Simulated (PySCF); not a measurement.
# C4H6N2 at 2 levels of theory: results, times and hardware

C4H6N2 (SMILES C=NCCC#N) has 12 atoms, and is taken here as neutral and with spin multiplicity 1. An NMR calculation at the PBE0/pcSseg-1 level (132 basis functions) finished in 21 s in PySCF, on 1 thread of an Arm Neoverse N1. Every run below took under a minute.

Neighbour distances: C–N 1.14 to 1.43 Å, C–C 1.44 to 1.54 Å, C–H 1.08 to 1.10 Å. NMR calculations, run with PySCF 2.14.0 (with in-house routines). Settings: pcSseg-1 (132 functions); density fitting. Each one ran with 1 thread of an Arm Neoverse N1.

| Method | Mean C shielding (ppm) | Mean H shielding (ppm) | HOMO–LUMO gap (eV) | Wall time | Notes |
| --- | --- | --- | --- | --- | --- |
| CAM-B3LYP | 92.2 | 27.16 | 9.75 | 33 s |  |
| PBE0 | 95.0 | 27.03 | 7.10 | 21 s | also field gradients and fields on a grid |

No cost ratio is given, since the runs differ in settings.

Times are wall-clock times, each measured once on a host shared with other jobs, which makes it rough. The results hold for the settings shown, and need not be converged.
